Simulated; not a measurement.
# C10H21AuS at 3 levels of theory: results, times and hardware

C10H21AuS has 33 atoms, and is taken here with a charge of +1 and with spin multiplicity 2. A run at the PBE0-D4/def2-SVP level (295 basis functions) took 24 s, on 4 threads of an Arm Neoverse V2. Every run below took under a minute.

Neighbour distances: Au–S 2.27 Å, C–S 1.83 Å, C–C 1.53 to 1.54 Å, C–H 1.11 Å. Single points, computed with an electronic-structure code. Settings: def2-SVP (295 functions); unrestricted; no search from other starts; core potential. Each run used 4 threads of an Arm Neoverse V2.
- PBE-D4 (started from an earlier run): 37 s; energy −926.29866 hartree
- PBE0-D4: 24 s; energy −926.35394 hartree
- r²SCANh-D4 (started from an earlier run): 53 s; energy −926.70112 hartree

No ratio to PBE-D4 is drawn for PBE0-D4 or r²SCANh-D4, because of different settings or a start from an earlier run.

The PBE0-D4 run was launched with `dft run in.yaml --threads 4 --pin off --events-out ev --progress --plain --max-ram 6963MiB`.

Each time is the wall time of a single run on a host shared with other jobs, which makes it rough. The program was a development build of December 2026, and later builds may differ in speed. Results belong to these settings; their convergence is not shown here.
